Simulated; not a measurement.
Timings for C2H4BK: HF and r²SCAN

C2H4BK has 8 atoms, and is taken here as neutral and with spin multiplicity 1. A run at the r²SCAN-D4/def2-SVP level (86 basis functions) needed 0.91 s, on 2 threads of an Intel Xeon 6975P-C (Granite Rapids). Every run below took under ten seconds.

Neighbour distances include: C–C 1.35 Å, B–C 1.49 Å, K–H 1.78 Å, C–H 1.08 Å. No bond of normal length joins C2H3B and KH, which come within 3.81 Å. Single points, computed with an electronic-structure code. Each one ran with 2 threads of an Intel Xeon 6975P-C (Granite Rapids).

Method     Basis                    Energy (hartree)  Wall time  Notes
r²SCAN-D4  def2-SVP (86 functions)  −702.97867        0.91 s     no search from other starts
HF         STO-3G (32 functions)    −694.39514        0.10 s

No ratio is drawn from the two times, since the runs differ in settings.

The r²SCAN-D4/def2-SVP run was launched with:
    dft run input.yaml --threads 2 --pin off --max-ram 4350MiB --events-out events.jsonl --progress --plain --runs-dir runs

Each time is the wall time of a single run on a host shared with other jobs, which makes it rough. The times of the program are those of a development build of December 2026. Unless noted, its times include a search for a lower state from other starts. Results belong to these settings; their convergence is not shown here.
